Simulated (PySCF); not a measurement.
# Timings for C7H5FN2: ωB97X and PBE0

C7H5FN2 (SMILES Cc1ncc(C#N)cc1F) has 15 atoms, and is taken here as neutral and with spin multiplicity 1. An NMR calculation at the PBE0/pcSseg-1 level (195 basis functions) took 21 s in PySCF, on 1 thread of an AMD EPYC 9R45 (Zen 5). Every run below took under a minute.

Neighbour distances: C–F 1.35 Å, C–N 1.15 to 1.32 Å, C–C 1.38 to 1.49 Å, C–H 1.08 to 1.09 Å. NMR calculations, run with PySCF 2.14.0 (with in-house routines). Settings: density fitting. Each run used 1 thread of an AMD EPYC 9R45 (Zen 5).

| Method | Basis | Mean C shielding (ppm) | Mean H shielding (ppm) | HOMO–LUMO gap (eV) | Wall time | Notes |
| --- | --- | --- | --- | --- | --- | --- |
| PBE0 | pcSseg-1 (195 functions) | 62.6 | 26.65 | 5.92 | 21 s | also field gradients and fields on a grid |
| ωB97X | 3-21G (100 functions) | 100.7 | 28.04 | 10.23 | 6.9 s | continuum solvent, tetrahydrofuran |

No ratio is drawn from the two times, since the runs differ in settings.

Times are wall-clock times, each measured once on a host shared with other jobs, which makes it rough. The results hold for the settings shown, and need not be converged.
